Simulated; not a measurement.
# The cost of calculations on CH9ClSi3

CH9ClSi3 has 14 atoms, and is taken here as neutral and with spin multiplicity 1. A run at the CCSD(T)/def2-TZVPP level (325 basis functions) needed 8.0 s, on one NVIDIA H100 GPU and 4 threads of an AMD EPYC 7R13 (Zen 3).

Neighbour distances include: Si–Cl 2.08 Å, Si–Si 2.34 Å, Si–C 1.87 Å, Si–H 1.49 Å. The geometry need not be a minimum. Single points, computed with an electronic-structure code. Each one ran with one NVIDIA H100 GPU and 4 threads of an AMD EPYC 7R13 (Zen 3).

| Method | Basis | Energy (hartree) | Correlation energy (hartree) | HOMO–LUMO gap (eV) | Wall time | Notes |
| --- | --- | --- | --- | --- | --- | --- |
| LDA | def2-TZVPP (325 functions) | −1366.90375 | – | – | 6.5 s |  |
| PBE-D4 | def2-TZVPP (325 functions) | −1371.61588 | – | – | 5.5 s |  |
| B97M-V | def2-TZVPP (325 functions) | −1371.97626 | – | – | 8.5 s |  |
| r²SCAN-D4 | def2-TZVPP (325 functions) | −1372.17822 | – | – | 4.4 s |  |
| B3LYP-D4 | def2-TZVPP (325 functions) | −1372.42051 | – | – | 7.5 s |  |
| PBE0-D4 | def2-TZVPP (325 functions) | −1371.75319 | – | 6.98 | 6.0 s |  |
| ωB97M-V | def2-TZVPP (325 functions) | −1372.17926 | – | – | 8.0 s |  |
| PBE-QIDH | def2-TZVPP (325 functions) | −1371.39668 | – | – | 5.5 s | 21 frozen orbitals |
| MP2 | def2-QZVPP (607 functions) | −1370.36968 | −0.80435 | – | 8.5 s | 21 frozen orbitals |
| RPA@PBE | def2-TZVPP (325 functions) | −1370.82126 | −1.36974 | – | 7.0 s | 21 frozen orbitals |
| CCSD(T) | def2-TZVPP (325 functions) | −1370.38735 | −0.86333 | – | 8.0 s | 21 frozen orbitals |

No ratio to PBE-D4/def2-TZVPP is drawn for the higher levels, because of different settings or a GPU on a shared host. A busy host probably lengthened several of these runs.

The CCSD(T)/def2-TZVPP run was launched with `dft run in.yaml --threads 4 --pin off --events-out ev --progress --plain --max-ram 66560MiB --backend cuda --devices 0, --max-vram 37GiB`.

Each time is the wall time of a single run on a shared host, where other jobs can slow it. Other jobs may have used the GPU too. The program was a development build of December 2026, and later builds may differ in speed. Unless noted, its times include a search for a lower state from other starts. The results hold for the settings shown, and need not be converged.
